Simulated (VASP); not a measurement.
NaLiH2 at 2 levels of theory: results, times and hardware

The system is a crystal of composition NaLiH2. A run at the HSE06 level (4 atoms, 6×6×4 k mesh) finished in 8.3 min in VASP, on one NVIDIA H100 GPU and 1 MPI rank on an AMD EPYC 7R13 (Zen 3). Every run below took under ten minutes.

Cell: 4 atoms, space group P-4m2, edges of 3.374, 3.374 and 4.756 Å, angles of 90°, 13.53 Å³ per atom. Single point with forces, stress and fields on a grid, run with VASP 6.6.1. Settings: plane waves to 520 eV with PAW (H, Li_sv, Na_pv); a 6×6×4 k mesh; no spin polarisation. HSE06 took 8.3 min on one NVIDIA H100 GPU and 1 MPI rank on an AMD EPYC 7R13 (Zen 3). Result: gap 4.61 eV, largest force 0.013 eV/Å.

The time of HSE06 includes a first step with PBE, which took 13 s.

Starting cell: 4 atoms, space group P-4m2, edges of 3.390, 3.390 and 4.780 Å, angles of 90°, 13.74 Å³ per atom. Relaxation of the atoms, computed with VASP 6.6.1. Settings: plane waves to 520 eV with PAW (H, Li_sv, Na_pv); a 6×6×4 k mesh; no spin polarisation. PBE took 19 s with 1 MPI rank on an Intel Xeon Platinum 8259CL (Cascade Lake). Result: gap 3.60 eV.

Each step of the HSE06 run was launched with:
    mpirun -np 1 vasp_std > vasp.out

Times are wall-clock times, each measured once on a host shared with other jobs, which makes it rough. Other jobs may have used the GPU too. Gaps are read on the k mesh, which can miss the band edges. Results belong to these settings; their convergence is not shown here.
